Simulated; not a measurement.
# C5H5Cl2FO at 2 levels of theory: results, times and hardware

C5H5Cl2FO (SMILES FC1=CCOC1C(Cl)Cl) has 14 atoms, and is taken here as neutral and with spin multiplicity 1. A run at the r²SCAN-D4/def2-SVP level (159 basis functions) needed 2.8 s, on 4 threads of an Arm Neoverse V1. Every run below took under ten seconds.

Neighbour distances include: C–Cl 1.77 Å, C–F 1.33 Å, C–O 1.41 to 1.43 Å, C–C 1.32 to 1.54 Å. Single points, run with an electronic-structure code. Hardware for each run: 4 threads of an Arm Neoverse V1.
- r²SCAN-D4 (def2-SVP, 159 functions; no search from other starts): 2.8 s; energy −1288.14993 hartree
- HF (STO-3G, 58 functions): 0.28 s; energy −1270.95203 hartree

No ratio is drawn from the two times, since the runs differ in settings.

The r²SCAN-D4/def2-SVP run was launched with `dft run input.yaml --threads 4 --pin off --max-ram 7830MiB --events-out events.jsonl --progress --plain --runs-dir runs`.

Times are wall-clock times, each measured once on a host shared with other jobs, which makes it rough. The program was a development build of December 2026, and later builds may differ in speed. Unless noted, its times include a search for a lower state from other starts. Results belong to these settings; their convergence is not shown here.
